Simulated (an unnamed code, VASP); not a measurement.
# How long does HSE06 take for In2O3?

The system is a crystal of composition In2O3. A run at the HSE06 level (5 atoms, 6×6×2 k mesh) finished in 21 s in the unnamed code, on one NVIDIA H100 GPU and 2 threads of an AMD EPYC 7R13 (Zen 3).

Cell: 5 atoms, space group P-3m1, edges of 3.420, 3.420 and 6.096 Å, angles of 90°, 90° and 120°, 12.35 Å³ per atom. Single points with forces and stress, computed with the unnamed code. Settings: no spin polarisation.

| Method | Basis | k mesh | Gap (eV) | Pressure (GPa) | Largest force (eV/Å) | Wall time | Hardware | Notes |
| --- | --- | --- | --- | --- | --- | --- | --- | --- |
| PBE | PAW, 420 eV | 12×12×4 | 0.79 | 6.6 | 0.186 | 3.3 s | 2 threads, AMD EPYC 7R13 (Zen 3) | also bands on a path |
| r²SCAN | PAW, 500 eV | 9×9×4 | 1.32 | 0.0 | 0.001 | 6.5 s | 2 threads, Arm Neoverse V1 |  |
| HSE06 | PAW, 420 eV | 6×6×2 | 2.20 | −1.2 | 0.176 | 21 s | 1 × NVIDIA H100 + 2 threads, AMD EPYC 7R13 (Zen 3) | also bands on a path |
| PBE0 | PAW, 420 eV | 6×6×2 | 2.89 | −1.3 | 0.178 | 31 s | 1 × NVIDIA H100 + 2 threads, AMD EPYC 7R13 (Zen 3) | also bands on a path |

No ratio to PBE is drawn for r²SCAN, HSE06 or PBE0, since the runs differ in hardware and settings.

Starting cell: 5 atoms, space group P-3m1, edges of 3.420, 3.420 and 6.091 Å, angles of 90°, 90° and 120°, 12.34 Å³ per atom. Relaxation of cell and atoms, computed with VASP 6.6.1. Settings: plane waves to 660 eV with PAW (In_d, O); a 12×12×4 k mesh; no spin polarisation; r²SCAN+rVV10 with 1 MPI rank on an AMD EPYC (Zen 5). Result: relaxed volume 12.27 Å³/atom, gap 1.27 eV.

Each step of the r²SCAN+rVV10 run was launched with `mpirun -np 1 vasp_std > vasp.out`.

Each time is the wall time of a single run on a shared host, where other jobs can slow it. Other jobs may have used the GPU too. The times of the unnamed code are those of a development build of December 2026. Gaps are read on the k mesh, which can miss the band edges. The results hold for the settings shown, and need not be converged.
